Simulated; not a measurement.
# Li2SiN3 at 2 levels of theory: results, times and hardware

The system is a crystal of composition Li2SiN3. A run at the r²SCAN level (12 atoms, 8×8×6 k mesh) finished in 6.4 min, on 1 thread of an Intel Xeon Platinum 8259CL (Cascade Lake). Every run below took under ten minutes.

Cell: 12 atoms, space group Cc, edges of 5.123, 5.123 and 5.238 Å, angles of 103.7°, 103.7° and 109°, 9.89 Å³ per atom. Single points with forces and stress, run with an electronic-structure code. Settings: no spin polarisation. Each one ran with 1 thread of an Intel Xeon Platinum 8259CL (Cascade Lake).
- PBE (plane waves to 420 eV with PAW; 6×6×4 mesh): 21 s; no gap, pressure 0.1 GPa, largest force 0.016 eV/Å
- r²SCAN (plane waves to 500 eV with PAW; 8×8×6 mesh; also bands on a path, DOS, populations and fields on a grid): 6.4 min; no gap, pressure −3.3 GPa, largest force 0.325 eV/Å

No cost ratio is given, since the runs differ in settings.

The r²SCAN run was launched with `dft run input.yaml --threads 1 --pin off --max-ram 2560MiB --backend cpu --events-out ev --progress --plain --runs-dir out`.

Times are wall-clock times, each measured once on a shared host, where other jobs can slow it. The program was a development build of December 2026, and later builds may differ in speed. Results belong to these settings; their convergence is not shown here.
